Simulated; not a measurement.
GaSiHO3 at 3 levels of theory: results, times and hardware

GaSiHO3 (SMILES O[Si]12[O][Ga]1[O]2) has 6 atoms, and is taken here as neutral and with spin multiplicity 1. A run at the CCSD(T)/def2-SVP level (97 basis functions) took 14 s, on 1 thread of an Arm Neoverse V1.

Neighbour distances: Ga–Si 2.64 Å, Ga–O 2.16 to 2.21 Å, Si–O 1.58 to 1.63 Å, O–H 0.97 Å. Single points, run with an electronic-structure code. Hardware for each run: 1 thread of an Arm Neoverse V1.

Method   Basis                       Energy (hartree)  Correlation energy (hartree)  HOMO–LUMO gap (eV)  Dipole (D)  Wall time  Notes
PBE0     def2-TZVPD (226 functions)  −2440.28701       –                             5.67                1.88        20 s       also forces
MP2      def2-TZVPP (197 functions)  −2438.65426       −1.02454                      –                   –           8.7 s      17 frozen orbitals
CCSD(T)  def2-SVP (97 functions)     −2437.82947       −0.86307                      –                   –           14 s       17 frozen orbitals

No ratio to PBE0/def2-TZVPD is drawn for MP2/def2-TZVPP or CCSD(T)/def2-SVP, since the runs differ in settings.

The CCSD(T)/def2-SVP run was launched with:
    dft run input.yaml --threads 1 --pin off --max-ram 2610MiB --events-out events.jsonl --progress --plain --runs-dir runs

Times are wall-clock times, each measured once on a host shared with other jobs, which makes it rough. The program was a development build of December 2026, and later builds may differ in speed. Unless noted, its times include a search for a lower state from other starts. The results hold for the settings shown, and need not be converged.
